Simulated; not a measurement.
Ta32Si: results and run times by method

The system is a supercell of composition Ta32Si. A run at the r²SCAN level (33 atoms, 2×2×2 k mesh) took 9.2 s, on one NVIDIA H100 GPU and 2 threads of an AMD EPYC 7R13 (Zen 3). Every run below took under ten seconds.

Cell: 33 atoms, edges of 9.392 Å, angles of 60°, 17.75 Å³ per atom. Single points with forces, run with an electronic-structure code. Settings: a 2×2×2 k mesh; no spin polarisation. Each one ran with one NVIDIA H100 GPU and 2 threads of an AMD EPYC 7R13 (Zen 3).

Method  Basis                         Gap (eV)  Largest force (eV/Å)  Wall time
LDA     PAW (an earlier set), 420 eV  none      0.322                 7.8 s
PBEsol  PAW (an earlier set), 420 eV  none      0.170                 7.2 s
r²SCAN  PAW (an earlier set), 500 eV  none      0.086                 9.2 s

No ratio to LDA is drawn for r²SCAN, since the runs differ in settings.

Times are wall-clock times, each measured once on a host shared with other jobs, which makes it rough. Other jobs may have used the GPU too. The times of the program are those of a development build of December 2026. Results belong to these settings; their convergence is not shown here.
